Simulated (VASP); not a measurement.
# Pd2Al3 at 2 levels of theory: results, times and hardware

The system is a crystal of composition Pd2Al3. A relaxation of cell and atoms at the r²SCAN level (5 atoms, 12×12×8 k mesh) needed 29 min in VASP, with 1 MPI rank on an Intel Xeon.

Starting cell: 5 atoms, space group P-3m1, edges of 4.212, 4.212 and 5.172 Å, angles of 90°, 90° and 120°, 15.89 Å³ per atom. Relaxations of cell and atoms, run with VASP 6.6.1. Settings: no spin polarisation.
- PBEsol (plane waves to 500 eV with PAW (Al, Pd); 6×6×5 mesh): 34 s with 1 MPI rank on an Intel Xeon Platinum 8481C (Sapphire Rapids); relaxed volume 15.79 Å³/atom, no gap
- r²SCAN (plane waves to 550 eV with PAW (Al, Pd); 12×12×8 mesh): 29 min with 1 MPI rank on an Intel Xeon; relaxed volume 15.89 Å³/atom, no gap

No ratio is drawn from the two times, since the runs differ in hardware and settings. The time of r²SCAN includes a first relaxation with PBE, which took 6.7 min.

Each step of the r²SCAN run was launched with `mpirun -np 1 vasp_std > vasp.out`.

Times are wall-clock times, each measured once on a shared host, where other jobs can slow it. The results hold for the settings shown, and need not be converged.
